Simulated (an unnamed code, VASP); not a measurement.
The cost of calculations on Hf3Pt

The system is a crystal of composition Hf3Pt. A relaxation of cell and atoms at the r²SCAN level (8 atoms, 4×4×4 k mesh) needed 2.6 min in the unnamed code, on 1 thread of an Arm Neoverse V1.

Starting cell: 8 atoms, space group Pm-3n, edges of 5.459 Å, angles of 90°, 20.33 Å³ per atom. Relaxation of cell and atoms, computed with the unnamed code. Settings: plane waves to 500 eV with PAW; a 4×4×4 k mesh; no spin polarisation. r²SCAN took 2.6 min on 1 thread of an Arm Neoverse V1. Result: relaxed volume 19.45 Å³/atom, no gap.

Another cell: 8 atoms, space group Pm-3n, edges of 5.410 Å, angles of 90°, 19.79 Å³ per atom. Single point with fields on a grid, computed with VASP 6.6.1. Settings: plane waves to 520 eV with PAW (Hf_pv, Pt); an 8×8×8 k mesh; no spin polarisation; PBE. Result: no gap, pressure −0.7 GPa.

The r²SCAN run was launched with:
    dft run input.yaml --threads 1 --pin off --max-ram 3072MiB --backend cpu --events-out ev --progress --plain --runs-dir out

Times are wall-clock times, each measured once on a shared host, where other jobs can slow it. The times of the unnamed code are those of a development build of December 2026. The results hold for the settings shown, and need not be converged.
